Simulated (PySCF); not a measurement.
# C2H3BBrN: results and run times by method

C2H3BBrN (SMILES C#CB(N)Br) has 8 atoms, and is taken here as neutral and with spin multiplicity 1. An NMR calculation at the B3LYP/pcSseg-2 level (249 basis functions) finished in 28 s in PySCF, on 1 thread of an Arm Neoverse V1. Every run below took under a minute.

Neighbour distances include: B–Br 1.94 Å, C–C 1.22 Å, B–N 1.39 Å, B–C 1.53 Å. NMR calculations, computed with PySCF 2.14.0 (with in-house routines). Settings: pcSseg-2 (249 functions); density fitting. Each one ran with 1 thread of an Arm Neoverse V1.
- OPBE: 35 s; mean C shielding 90.3 ppm, mean H shielding 27.41 ppm, HOMO–LUMO gap 4.83 eV
- PBE: 36 s; mean C shielding 82.4 ppm, mean H shielding 27.41 ppm, HOMO–LUMO gap 4.72 eV
- B3LYP: 28 s; mean C shielding 83.0 ppm, mean H shielding 27.68 ppm, HOMO–LUMO gap 6.41 eV
- PBE0: 28 s; mean C shielding 85.8 ppm, mean H shielding 27.48 ppm, HOMO–LUMO gap 6.86 eV
- WP04: 29 s; mean C shielding 81.2 ppm, mean H shielding 27.99 ppm, HOMO–LUMO gap 5.91 eV

At the same numerical settings on the same kind of machine, PBE0 took about 0.79 times as long as PBE. A ratio under one can come from fewer iterations or a quieter host.

Each time is the wall time of a single run on a shared host, where other jobs can slow it. The results hold for the settings shown, and need not be converged.
